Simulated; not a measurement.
# What HF and r²SCAN cost for CHGaPZn

CHGaPZn (SMILES [Zn][Ga]1[CH]=[P]1) has 5 atoms, and is taken here as neutral and with spin multiplicity 2. A run at the r²SCAN-D4/def2-SVP level (100 basis functions) finished in 5.1 s, on 2 threads of an Intel Xeon Platinum 8259CL (Cascade Lake). Every run below took under a minute.

Neighbour distances include: Zn–Ga 2.71 Å, Ga–P 2.56 Å, Ga–C 2.24 Å, C–P 1.66 Å. Single points, run with an electronic-structure code. Settings: unrestricted. Hardware for each run: 2 threads of an Intel Xeon Platinum 8259CL (Cascade Lake).
- r²SCAN-D4 (def2-SVP, 100 functions; no search from other starts): 5.1 s; energy −4083.52991 hartree
- HF (STO-3G, 51 functions): 57 s; energy −4033.30089 hartree

No cost ratio is given, since the runs differ in settings. ⟨S²⟩ of the unrestricted determinant reaches 3.49, against 0.75 for a pure spin state.

The r²SCAN-D4/def2-SVP run was launched with `dft run input.yaml --threads 2 --pin off --max-ram 4350MiB --events-out events.jsonl --progress --plain --runs-dir runs`.

Each time is the wall time of a single run on a host shared with other jobs, which makes it rough. The times of the program are those of a development build of December 2026. Unless noted, its times include a search for a lower state from other starts. Results belong to these settings; their convergence is not shown here.
